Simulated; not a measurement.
# S3O4: results and run times by method

The system is a crystal of composition S3O4. A run at the r²SCAN level (14 atoms, 6×6×6 k mesh) finished in 94 s, on 1 thread of an Arm Neoverse V2.

Starting cell: 14 atoms, space group Pmmm, edges of 4.905, 6.610 and 7.178 Å, angles of 90°, 16.62 Å³ per atom. Relaxation of cell and atoms, run with an electronic-structure code. Settings: plane waves to 420 eV with PAW; an 8×6×6 k mesh; no spin polarisation. PBE took 11 min on 1 thread of an Arm Neoverse V1. Result: relaxed volume 17.10 Å³/atom, no gap.

Another cell: 14 atoms, space group Pmmm, edges of 5.279 Å, angles of 90°, 10.51 Å³ per atom. Single point with forces, stress, populations and field gradients, run with an electronic-structure code. Settings: plane waves to 500 eV with PAW; a 6×6×6 k mesh; no spin polarisation. r²SCAN took 94 s on 1 thread of an Arm Neoverse V2. Result: no gap, pressure 27.8 GPa, largest force 0.948 eV/Å.

The forces show that the atoms are well away from equilibrium.

The r²SCAN run was launched with `dft run input.yaml --threads 1 --pin off --max-ram 3072MiB --backend cpu --events-out ev --progress --plain --runs-dir out`.

Each time is the wall time of a single run on a host shared with other jobs, which makes it rough. The times of the program are those of a development build of December 2026. The results hold for the settings shown, and need not be converged.
